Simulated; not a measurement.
# CaCAs2 at 3 levels of theory: results, times and hardware

The system is a crystal of composition CaCAs2. A run at the HSE06 level (4 atoms, 6×6×2 k mesh) finished in 48 s, on 2 threads of an Intel Xeon Platinum 8259CL (Cascade Lake). Every run below took under a minute.

Cell: 4 atoms, space group P-4m2, edges of 3.132, 3.132 and 7.529 Å, angles of 90°, 18.46 Å³ per atom. Single points with forces and stress, run with an electronic-structure code. Settings: no spin polarisation. Each run used 2 threads of an Intel Xeon Platinum 8259CL (Cascade Lake).
- PBE (plane waves to 420 eV with PAW; 8×8×4 mesh; also bands on a path): 8.7 s; no gap, pressure 1.9 GPa, largest force 0.149 eV/Å
- r²SCAN (plane waves to 500 eV with PAW; 8×8×4 mesh; also bands on a path): 13 s; no gap, pressure 0.0 GPa, largest force 0.003 eV/Å
- HSE06 (plane waves to 420 eV with PAW; 6×6×2 mesh): 48 s; no gap, pressure 0.2 GPa, largest force 0.387 eV/Å

No ratio to PBE is drawn for r²SCAN or HSE06, since the runs differ in settings.

Starting cell: 4 atoms, space group P-4m2, edges of 3.195, 3.195 and 7.506 Å, angles of 90°, 19.16 Å³ per atom. Relaxation of cell and atoms, computed with an electronic-structure code. Settings: plane waves to 500 eV with PAW; an 8×8×4 k mesh; no spin polarisation. r²SCAN took 48 s on 2 threads of an Intel Xeon Platinum 8259CL (Cascade Lake). Result: relaxed volume 18.46 Å³/atom, no gap.

The HSE06 run was launched with `dft run input.yaml --threads 2 --pin off --max-ram 2211MiB --backend cpu --events-out ev --progress --plain --runs-dir out`.

Each time is the wall time of a single run on a shared host, where other jobs can slow it. The times of the program are those of a development build of December 2026. The results hold for the settings shown, and need not be converged.
